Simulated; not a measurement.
# C4H8F2S at 2 levels of theory: results, times and hardware

C4H8F2S (SMILES CCSC(C)(F)F) has 15 atoms, and is taken here as neutral and with spin multiplicity 1. A run at the r²SCAN-D4/def2-SVP level (142 basis functions) finished in 1.6 s, on 4 threads of an Arm Neoverse V2. Every run below took under ten seconds.

Neighbour distances: C–S 1.83 to 1.84 Å, C–F 1.35 to 1.36 Å, C–C 1.51 to 1.52 Å, C–H 1.09 Å. Single points, run with an electronic-structure code. Each run used 4 threads of an Arm Neoverse V2.

| Method | Basis | Energy (hartree) | Wall time | Notes |
| --- | --- | --- | --- | --- |
| r²SCAN-D4 | def2-SVP (142 functions) | −754.52075 | 1.6 s | no search from other starts |
| HF | STO-3G (47 functions) | −743.55136 | 0.16 s |  |

No ratio is drawn from the two times, since the runs differ in settings.

The r²SCAN-D4/def2-SVP run was launched with `dft run input.yaml --threads 4 --pin off --max-ram 7830MiB --events-out events.jsonl --progress --plain --runs-dir runs`.

Each time is the wall time of a single run on a shared host, where other jobs can slow it. The times of the program are those of a development build of December 2026. Unless noted, its times include a search for a lower state from other starts. Results belong to these settings; their convergence is not shown here.
